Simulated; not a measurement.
# C3H3ClFGaO2 at 8 levels of theory: results, times and hardware

C3H3ClFGaO2 has 11 atoms, and is taken here with a charge of +1 and with spin multiplicity 2. A run at the CCSD(T)/def2-TZVPP level (318 basis functions) finished in 4.3 min, on one NVIDIA H100 GPU and 2 threads of an AMD EPYC 7R13 (Zen 3). Every run below took under five minutes.

Neighbour distances include: Ga–Cl 2.13 Å, Ga–F 1.75 Å, Ga–O 1.90 Å, C–O 1.27 Å. Single points, computed with an electronic-structure code. Settings: unrestricted. Each one ran with one NVIDIA H100 GPU and 2 threads of an AMD EPYC 7R13 (Zen 3).

| Method | Basis | Energy (hartree) | Correlation energy (hartree) | Wall time | Notes |
| --- | --- | --- | --- | --- | --- |
| PBE-D4 | def2-TZVPP (318 functions) | −2750.56290 | – | 16 s |  |
| r²SCAN-D4 | def2-TZVPP (318 functions) | −2751.21314 | – | 19 s |  |
| B3LYP-D4 | def2-TZVPP (318 functions) | −2751.49911 | – | 26 s |  |
| PBE0-D4 | def2-TZVPP (318 functions) | −2750.62882 | – | 18 s |  |
| ωB97M-V | def2-TZVPP (318 functions) | −2751.18545 | – | 27 s |  |
| B2PLYP | def2-TZVPP (318 functions) | −2750.67764 | – | 21 s | 20 frozen orbitals |
| MP2 | def2-QZVPP (591 functions) | −2749.20321 | −1.86938 | 72 s | 20 frozen orbitals |
| CCSD(T) | def2-TZVPP (318 functions) | −2748.88655 | −1.62209 | 4.3 min | 20 frozen orbitals |

No ratio to PBE-D4/def2-TZVPP is drawn for the higher levels, because of different settings or searches for a lower state. ⟨S²⟩ of the unrestricted determinant reaches 0.95, against 0.75 for a pure spin state.

The CCSD(T)/def2-TZVPP run was launched with `dft run in.yaml --threads 2 --pin off --events-out ev --progress --plain --max-ram 32768MiB --backend cuda --devices 0, --max-vram 18GiB`.

Each time is the wall time of a single run on a shared host, where other jobs can slow it. Other jobs may have used the GPU too. The program was a development build of December 2026, and later builds may differ in speed. Unless noted, its times include a search for a lower state from other starts. Results belong to these settings; their convergence is not shown here.
